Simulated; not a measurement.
# How long does CCSD(T) take for CH3BMgSi?

CH3BMgSi has 7 atoms, and is taken here as neutral and with spin multiplicity 1. A run at the CCSD(T)/def2-TZVPP level (178 basis functions) finished in 52 s, on 2 threads of an Arm Neoverse V2.

Neighbour distances include: Mg–Si 2.78 Å, Si–C 1.65 Å, Mg–C 2.15 Å, Mg–B 2.27 Å. Single points, run with an electronic-structure code. Settings: def2-TZVPP (178 functions). Each run used 2 threads of an Arm Neoverse V2.

| Method | Energy (hartree) | Correlation energy (hartree) | HOMO–LUMO gap (eV) | Wall time | Notes |
| --- | --- | --- | --- | --- | --- |
| PBE-D4 | −553.86911 | – | – | 2.2 s |  |
| r²SCAN-D4 | −554.13667 | – | – | 4.7 s |  |
| B3LYP-D4 | −554.29492 | – | – | 2.7 s |  |
| PBE0-D4 | −553.92162 | – | 4.28 | 2.6 s |  |
| ωB97M-V | −554.17441 | – | – | 11 s |  |
| CCSD(T) | −553.37640 | −0.62937 | – | 52 s | 8 frozen orbitals |

On like hardware and at like settings, r²SCAN-D4 took about 2.1 times as long as PBE-D4, ωB97M-V about 4.8 times and CCSD(T) about 24 times.

The CCSD(T) run was launched with `dft run in.yaml --threads 2 --pin off --events-out ev --progress --plain --max-ram 4352MiB`.

Times are wall-clock times, each measured once on a shared host, where other jobs can slow it. The program was a development build of December 2026, and later builds may differ in speed. Unless noted, its times include a search for a lower state from other starts. Results belong to these settings; their convergence is not shown here.
